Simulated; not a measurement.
# CH5Cl2Si2: results and run times by method

CH5Cl2Si2 (SMILES C[Si]([SiH2+])(Cl)Cl) has 10 atoms, and is taken here with a charge of +1 and with spin multiplicity 1. A run at the r²SCAN-D4/def2-SVP level (111 basis functions) finished in 1.1 s, on 2 threads of an Intel Xeon 6975P-C (Granite Rapids). Every run below took under ten seconds.

Neighbour distances include: Si–Cl 2.01 Å, Si–Si 2.43 Å, Si–C 1.91 Å, Si–H 1.47 Å. Single points, run with an electronic-structure code. Hardware for each run: 2 threads of an Intel Xeon 6975P-C (Granite Rapids).

| Method | Basis | Energy (hartree) | HOMO–LUMO gap (eV) | Wall time | Notes |
| --- | --- | --- | --- | --- | --- |
| r²SCAN-D4 | def2-SVP (111 functions) | −1539.64330 | 2.37 | 1.1 s | no search from other starts |
| HF | STO-3G (46 functions) | −1520.58013 | – | 0.14 s |  |

No ratio is drawn from the two times, since the runs differ in settings.

The r²SCAN-D4/def2-SVP run was launched with `dft run input.yaml --threads 2 --pin off --max-ram 4350MiB --events-out events.jsonl --progress --plain --runs-dir runs`.

Times are wall-clock times, each measured once on a host shared with other jobs, which makes it rough. The times of the program are those of a development build of December 2026. Unless noted, its times include a search for a lower state from other starts. Results belong to these settings; their convergence is not shown here.
